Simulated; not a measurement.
# The cost of calculations on CdAl2S4

The system is a crystal of composition CdAl2S4. A run at the HSE06 level (7 atoms, 4×4×4 k mesh) finished in 2.3 min, on one NVIDIA H100 GPU and 2 threads of an AMD EPYC 7R13 (Zen 3). Every run below took under five minutes.

Cell: 7 atoms, space group I-4, edges of 6.443 Å, angles of 128.5°, 128.5° and 75.8°, 22.75 Å³ per atom. Single points with forces, stress and bands on a path, computed with an electronic-structure code. Settings: no spin polarisation.

| Method | Basis | k mesh | Gap (eV) | Pressure (GPa) | Largest force (eV/Å) | Wall time | Hardware | Notes |
| --- | --- | --- | --- | --- | --- | --- | --- | --- |
| PBE | PAW, 420 eV | 6×6×6 | 2.82 | 1.6 | 0.141 | 20 s | 2 threads, AMD EPYC 7R13 (Zen 3) | also fields on a grid |
| r²SCAN | PAW, 500 eV | 6×6×6 | 3.37 | 0.0 | 0.001 | 24 s | 2 threads, AMD EPYC 7R13 (Zen 3) |  |
| HSE06 | PAW, 420 eV | 4×4×4 | 3.96 | 0.1 | 0.034 | 2.3 min | 1 × NVIDIA H100 + 2 threads, AMD EPYC 7R13 (Zen 3) | also fields on a grid |
| PBE0 | PAW, 420 eV | 4×4×4 | 4.66 | 0.0 | 0.038 | 2.3 min | 1 × NVIDIA H100 + 2 threads, AMD EPYC 7R13 (Zen 3) |  |

No ratio to PBE is drawn for r²SCAN, HSE06 or PBE0, since the runs differ in hardware or settings.

Starting cell: 7 atoms, space group I-4, edges of 6.499 Å, angles of 128.6°, 128.6° and 75.6°, 23.30 Å³ per atom. Relaxations of cell and atoms, run with an electronic-structure code. Further output: fields on a grid. Settings: a 6×6×6 k mesh; no spin polarisation. Each one ran with 2 threads of an AMD EPYC 7R13 (Zen 3).

| Method | Basis | Relaxed volume (Å³/atom) | Gap (eV) | Wall time |
| --- | --- | --- | --- | --- |
| LDA | PAW, 420 eV | 21.31 | 2.89 | 35 s |
| r²SCAN | PAW, 500 eV | 22.75 | 3.37 | 82 s |

No ratio is drawn from the two times, since the runs differ in settings.

The r²SCAN (relaxation) run was launched with `dft run input.yaml --threads 2 --pin off --max-ram 29491MiB --backend cpu --events-out ev --progress --plain --runs-dir out`.

Times are wall-clock times, each measured once on a host shared with other jobs, which makes it rough. Other jobs may have used the GPU too. The program was a development build of December 2026, and later builds may differ in speed. Gaps are read on the k mesh, which can miss the band edges. Results belong to these settings; their convergence is not shown here.
